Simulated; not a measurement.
# Timings for GaSiH2O: r²SCAN, CCSD(T) and more

GaSiH2O (SMILES [OH][Ga][SiH]) has 5 atoms, and is taken here as neutral and with spin multiplicity 2. A run at the CCSD(T)/def2-SVP level (74 basis functions) needed 6.0 s, on 1 thread of an Intel Xeon 6975P-C (Granite Rapids).

Neighbour distances: Ga–Si 2.35 Å, Ga–O 1.80 Å, Si–H 1.56 Å, O–H 0.98 Å. Single points, run with an electronic-structure code. Settings: unrestricted. Hardware for each run: 1 thread of an Intel Xeon 6975P-C (Granite Rapids).

| Method | Basis | Energy (hartree) | Correlation energy (hartree) | Wall time | Notes |
| --- | --- | --- | --- | --- | --- |
| MP2 | def2-TZVPP (149 functions) | −2288.77949 | −0.55811 | 4.5 s | 15 frozen orbitals |
| CCSD(T) | def2-SVP (74 functions) | −2288.27676 | −0.50485 | 6.0 s | 15 frozen orbitals |

No ratio is drawn from the two times, since the runs differ in settings.

Another geometry was used too. Neighbour distances: Ga–Si 2.47 Å, Ga–O 1.73 Å, Si–H 1.53 Å, O–H 0.95 Å. Single point, computed with an electronic-structure code. Settings: def2-SVP (74 functions); unrestricted; no search from other starts. r²SCAN-D4 took 2.2 s on 1 thread of an Intel Xeon 6975P-C (Granite Rapids). Result: energy −2290.25122 hartree.

The CCSD(T)/def2-SVP run was launched with `dft run input.yaml --threads 1 --pin off --max-ram 2610MiB --events-out events.jsonl --progress --plain --runs-dir runs`.

Times are wall-clock times, each measured once on a shared host, where other jobs can slow it. The times of the program are those of a development build of December 2026. Unless noted, its times include a search for a lower state from other starts. The results hold for the settings shown, and need not be converged.
